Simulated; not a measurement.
How long does CCSD(T) take for C5H7FOSe?

C5H7FOSe (SMILES COC1CC(F)=C[Se]1) has 15 atoms, and is taken here as neutral and with spin multiplicity 1. A run at the CCSD(T)/def2-SVP level (165 basis functions) finished in 1.7 min, on 4 threads of an Arm Neoverse V1. Every run below took under five minutes.

Neighbour distances include: C–Se 1.91 to 2.05 Å, C–F 1.34 Å, C–O 1.38 to 1.41 Å, C–C 1.33 to 1.53 Å. Single points, computed with an electronic-structure code. Each one ran with 4 threads of an Arm Neoverse V1.

Method   Basis                       Energy (hartree)  Correlation energy (hartree)  Wall time  Notes
MP2      def2-TZVPP (363 functions)  −2769.23245       −1.57749                      17 s       16 frozen orbitals
CCSD(T)  def2-SVP (165 functions)    −2768.29481       −1.37065                      1.7 min    16 frozen orbitals

No ratio is drawn from the two times, since the runs differ in settings.

Another geometry was used too. Neighbour distances include: C–Se 1.88 to 2.05 Å, C–F 1.35 Å, C–O 1.38 to 1.41 Å, C–C 1.32 to 1.53 Å. Single point, computed with an electronic-structure code. Settings: def2-SVP (165 functions); no search from other starts. r²SCAN-D4 took 2.9 s on 4 threads of an Arm Neoverse V1. Result: energy −2770.55190 hartree.

The CCSD(T)/def2-SVP run was launched with:
    dft run input.yaml --threads 4 --pin off --max-ram 7830MiB --events-out events.jsonl --progress --plain --runs-dir runs

Each time is the wall time of a single run on a host shared with other jobs, which makes it rough. The program was a development build of December 2026, and later builds may differ in speed. Unless noted, its times include a search for a lower state from other starts. The results hold for the settings shown, and need not be converged.
